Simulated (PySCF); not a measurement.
# C3H9NOSi: results and run times by method

C3H9NOSi (SMILES C=CCO[SiH2]N) has 15 atoms, and is taken here as neutral and with spin multiplicity 1. An NMR calculation at the PBE0/pcSseg-1 level (154 basis functions) needed 13 s in PySCF, on 1 thread of an Arm Neoverse V1.

Neighbour distances include: Si–O 1.67 Å, Si–N 1.72 Å, C–O 1.40 Å, C–C 1.33 to 1.50 Å. NMR calculations, computed with PySCF 2.14.0 (with in-house routines). Settings: density fitting. Each run used 1 thread of an Arm Neoverse V1.

| Method | Basis | Mean C shielding (ppm) | Mean H shielding (ppm) | HOMO–LUMO gap (eV) | Wall time | Notes |
| --- | --- | --- | --- | --- | --- | --- |
| PBE | pcSseg-2 (349 functions) | 67.4 | 26.82 | 5.43 | 77 s |  |
| PBE0 | pcSseg-1 (154 functions) | 75.0 | 26.96 | 7.81 | 13 s | continuum solvent, tetrahydrofuran |

No cost ratio is given, since the runs differ in settings.

Times are wall-clock times, each measured once on a host shared with other jobs, which makes it rough. Results belong to these settings; their convergence is not shown here.
